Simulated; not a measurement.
# Pt2Ga3: results and run times by method

The system is a crystal of composition Pt2Ga3. A run at the r²SCAN level (5 atoms, 10×10×4 k mesh) took 51 s, on 1 thread of an Intel Xeon Platinum 8259CL (Cascade Lake). Every run below took under five minutes.

Cell: 5 atoms, space group P-4m2, edges of 3.471, 3.471 and 7.365 Å, angles of 90°, 17.74 Å³ per atom. Single points with forces and stress, computed with an electronic-structure code. Settings: a 10×10×4 k mesh; no spin polarisation. Hardware for each run: 1 thread of an Intel Xeon Platinum 8259CL (Cascade Lake).
- PBE (plane waves to 420 eV with PAW; also bands on a path, DOS, Bader charges, populations and fields on a grid): 2.2 min; no gap, pressure 0.0 GPa, largest force 0.004 eV/Å
- r²SCAN (plane waves to 500 eV with PAW): 51 s; no gap, pressure −4.2 GPa, largest force 0.108 eV/Å

No cost ratio is given, since the runs differ in settings.

The r²SCAN run was launched with `dft run input.yaml --threads 1 --pin off --max-ram 2560MiB --backend cpu --events-out ev --progress --plain --runs-dir out`.

Each time is the wall time of a single run on a shared host, where other jobs can slow it. The times of the program are those of a development build of December 2026. The results hold for the settings shown, and need not be converged.
